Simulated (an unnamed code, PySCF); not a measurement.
The cost of calculations on SF

SF has 2 atoms, and is taken here with a charge of −1 and with spin multiplicity 1. A run at the CCSD(T)/def2-QZVPPD level (145 basis functions) finished in 4.5 min in PySCF, on 1 thread of an Intel Xeon at 2.5 GHz (Skylake/Cascade Lake).

Neighbour distances: S–F 1.71 Å. Single points, computed with PySCF 2.14.0. Settings: density fitting. Each run used 1 thread of an Intel Xeon at 2.5 GHz (Skylake/Cascade Lake).

Method     Basis                        Energy (hartree)  Correlation energy (hartree)  HOMO–LUMO gap (eV)  Wall time  Notes
PBE-D4     def2-TZVPPD (91 functions)   −497.84281        –                             2.22                15 s
SVWN5      def2-TZVPPD (91 functions)   −496.11099        –                             2.20                11 s
r²SCAN-D4  def2-TZVPPD (91 functions)   −498.02974        –                             2.77                20 s
B3LYP-D4   def2-TZVPPD (91 functions)   −498.12568        –                             3.75                8.6 s
PBE0-D4    def2-TZVPPD (91 functions)   −497.86592        –                             4.15                12 s
ωB97M-V    def2-TZVPPD (91 functions)   −498.06060        –                             7.10                55 s
B2PLYP     def2-TZVPPD (91 functions)   −497.92521        –                             –                   11 s       6 frozen orbitals
CCSD(T)    def2-TZVPPD (91 functions)   −497.48106        −0.46871                      –                   54 s       6 frozen orbitals
CCSD(T)    def2-QZVPPD (145 functions)  −497.53381        −0.50667                      –                   4.5 min    6 frozen orbitals

No ratio to PBE-D4/def2-TZVPPD is drawn for the higher levels, because of different settings or possibly different loads on the hosts. The highest filled level lies above zero in at least one run, where the extra charge is then held only by the finite basis. A busy host probably lengthened several of these runs.

Neighbour distances: S–F 1.71 Å. Single points, computed with the unnamed code. Settings: def2-TZVPPD. Hardware for each run: 2 threads of an Intel Xeon at 2.5 GHz (Skylake/Cascade Lake).

Method     Energy (hartree)  Correlation energy (hartree)  Notes
PBE-D4     −497.84276        –
r²SCAN-D4  −498.02970        –
B3LYP-D4   −498.12566        –
B2PLYP     −497.92525        –                             6 frozen orbitals
CCSD(T)    −497.48060        −0.46816                      6 frozen orbitals

The CCSD(T)/def2-QZVPPD run was launched with:
    python input.py

Each time is the wall time of a single run on a host shared with other jobs, which makes it rough. The results hold for the settings shown, and need not be converged.
